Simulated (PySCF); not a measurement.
CCl4Li at 5 levels of theory: results, times and hardware

CCl4Li has 6 atoms, and is taken here with a charge of +1 and with spin multiplicity 1. A run at the PBE0-D3(BJ)/def2-TZVP level (193 basis functions) finished in 8.6 s in PySCF, on 1 thread of an Arm Neoverse V1. Every run below took under a minute.

Neighbour distances: C–Cl 1.72 to 1.83 Å, Li–Cl 2.39 to 2.40 Å. Single points, computed with PySCF 2.14.0 (with in-house routines). Settings: def2-TZVP (193 functions); density fitting. Each run used 1 thread of an Arm Neoverse V1.

Method            Energy (hartree)  HOMO–LUMO gap (eV)  Wall time
PBE-D3(BJ)        −1885.46715       4.43                16 s
M06-L             −1886.24293       4.87                26 s
BHandHLYP         −1886.23107       9.32                10 s
CAM-B3LYP-D3(BJ)  −1886.29149       9.46                12 s
PBE0-D3(BJ)       −1885.61047       6.89                8.6 s

On like hardware and at like settings, PBE0-D3(BJ) took about 0.54 times as long as PBE-D3(BJ). A ratio under one can come from fewer iterations or a quieter host. No ratio to PBE-D3(BJ) is drawn for M06-L, since the runs differ in settings.

Times are wall-clock times, each measured once on a shared host, where other jobs can slow it. Results belong to these settings; their convergence is not shown here.
